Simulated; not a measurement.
# C2H10OSeSi2: results and run times by method

C2H10OSeSi2 (SMILES CCO[SiH2][Se][SiH3]) has 16 atoms, and is taken here as neutral and with spin multiplicity 1. A run at the CCSD(T)/def2-SVP level (160 basis functions) took 35 s, on 4 threads of an Arm Neoverse V2. Every run below took under a minute.

Neighbour distances include: Si–Se 2.30 Å, Si–O 1.66 Å, C–O 1.42 Å, C–C 1.52 Å. Single points, run with an electronic-structure code. Each run used 4 threads of an Arm Neoverse V2.

| Method | Basis | Energy (hartree) | Correlation energy (hartree) | Wall time | Notes |
| --- | --- | --- | --- | --- | --- |
| MP2 | def2-TZVPP (365 functions) | −3135.41945 | −1.11160 | 11 s | 22 frozen orbitals |
| CCSD(T) | def2-SVP (160 functions) | −3134.62360 | −1.00418 | 35 s | 22 frozen orbitals |

No ratio is drawn from the two times, since the runs differ in settings.

Another geometry was used too. Neighbour distances include: Si–Se 2.26 to 2.29 Å, Si–O 1.62 Å, C–O 1.40 Å, C–C 1.52 Å. Single point, run with an electronic-structure code. Settings: def2-SVP (160 functions); no search from other starts. r²SCAN-D4 took 2.3 s on 4 threads of an Arm Neoverse V2. Result: energy −3137.32293 hartree.

The CCSD(T)/def2-SVP run was launched with `dft run input.yaml --threads 4 --pin off --max-ram 7830MiB --events-out events.jsonl --progress --plain --runs-dir runs`.

Each time is the wall time of a single run on a shared host, where other jobs can slow it. The times of the program are those of a development build of December 2026. Unless noted, its times include a search for a lower state from other starts. The results hold for the settings shown, and need not be converged.
